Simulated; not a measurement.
# Timings for C3H8N2: SVWN5 and r²SCAN

C3H8N2 (SMILES CC(N)C=N) has 13 atoms, and is taken here as neutral and with spin multiplicity 3, which need not be its ground state. A run at the r²SCAN-D4/def2-SVP level (110 basis functions) needed 4.5 s, on 2 threads of an Arm Neoverse V1. Every run below took under a minute.

Neighbour distances: C–N 1.26 to 1.46 Å, C–C 1.50 to 1.52 Å, N–H 1.01 to 1.02 Å, C–H 1.09 to 1.10 Å. Single point, computed with an electronic-structure code. Settings: aug-cc-pVTZ (414 functions); unrestricted. SVWN5 took 19 s on 4 threads of an Arm Neoverse V2. Result: energy −226.54136 hartree.

Another geometry was used too. Neighbour distances: C–N 1.25 to 1.45 Å, C–C 1.51 to 1.54 Å, N–H 1.01 to 1.02 Å, C–H 1.09 to 1.10 Å. Single point, computed with an electronic-structure code. Settings: def2-SVP (110 functions); unrestricted; no search from other starts. r²SCAN-D4 took 4.5 s on 2 threads of an Arm Neoverse V1. Result: energy −228.14734 hartree.

The r²SCAN-D4/def2-SVP run was launched with `dft run input.yaml --threads 2 --pin off --max-ram 4350MiB --events-out events.jsonl --progress --plain --runs-dir runs`.

Times are wall-clock times, each measured once on a host shared with other jobs, which makes it rough. The program was a development build of December 2026, and later builds may differ in speed. Unless noted, its times include a search for a lower state from other starts. Results belong to these settings; their convergence is not shown here.
